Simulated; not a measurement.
# Timings for RbScS2: PBE, G₀W₀@PBE and more

The system is a crystal of composition RbScS2. A run at the G₀W₀@PBE level (4 atoms, 4×4×4 k mesh) finished in 52 s, on one NVIDIA H100 GPU and 2 threads of an AMD EPYC 7R13 (Zen 3).

Cell: 4 atoms, space group R-3m, edges of 7.903 Å, angles of 28.2°, 24.35 Å³ per atom. Single points, computed with an electronic-structure code. Settings: no spin polarisation.

| Method | Basis | k mesh | Gap (eV) | Pressure (GPa) | Largest force (eV/Å) | Wall time | Hardware | Notes |
| --- | --- | --- | --- | --- | --- | --- | --- | --- |
| PBE | PAW, 420 eV | 8×8×8 | 1.76 | 0.6 | 0.022 | 10 s | 2 threads, Arm Neoverse N1 | also forces, stress and bands on a path |
| r²SCAN | PAW, 500 eV | 6×6×6 | 2.13 | 0.0 | 0.002 | 5.6 s | 2 threads, Arm Neoverse V1 | also forces and stress |
| HSE06 | PAW, 420 eV | 4×4×4 | 2.80 | −0.1 | 0.047 | 56 s | 4 threads, Arm Neoverse V1 | also forces, stress and bands on a path |
| HSE06 | PAW, 420 eV | 6×6×6 | 2.80 | −0.2 | 0.045 | 2.0 min | 4 threads, Arm Neoverse V2 | also forces, stress and bands on a path |
| G₀W₀@HSE06 | PAW, 420 eV | 4×4×4 | 3.73 | – | – | 63 s | 1 × NVIDIA H100 + 2 threads, AMD EPYC 7R13 (Zen 3) | 534 empty bands; screening to 180 eV; contour deformation |
| G₀W₀@PBE | PAW, 420 eV | 4×4×4 | 3.36 | – | – | 52 s | 1 × NVIDIA H100 + 2 threads, AMD EPYC 7R13 (Zen 3) | 1036 empty bands; screening to 260 eV; contour deformation |
| G₀W₀@PBE0 | PAW, 420 eV | 4×4×4 | 3.96 | – | – | 68 s | 1 × NVIDIA H100 + 2 threads, AMD EPYC 7R13 (Zen 3) | 534 empty bands; screening to 180 eV; contour deformation |

No ratio to PBE is drawn for the higher levels, since the runs differ in hardware and settings. The 3.73 eV of G₀W₀@HSE06 is a quasiparticle gap; its starting point has 2.80 eV.

Starting cell: 4 atoms, space group R-3m, edges of 7.987 Å, angles of 28.2°, 25.07 Å³ per atom. Relaxations of cell and atoms, computed with an electronic-structure code. Settings: an 8×8×8 k mesh; no spin polarisation. Hardware for each run: 2 threads of an AMD EPYC 7571.

| Method | Basis | Relaxed volume (Å³/atom) | Gap (eV) | Wall time |
| --- | --- | --- | --- | --- |
| PBE | PAW, 420 eV | 24.66 | 1.79 | 34 s |
| r²SCAN | PAW, 500 eV | 24.35 | 2.13 | 1.7 min |

No cost ratio is given, since the runs differ in settings.

The r²SCAN (relaxation) run was launched with `dft run input.yaml --threads 2 --pin off --max-ram 5632MiB --backend cpu --events-out ev --progress --plain --runs-dir out`.

Each time is the wall time of a single run on a host shared with other jobs, which makes it rough. Other jobs may have used the GPU too. The program was a development build of December 2026, and later builds may differ in speed. Gaps are read on the k mesh, which can miss the band edges. Results belong to these settings; their convergence is not shown here.
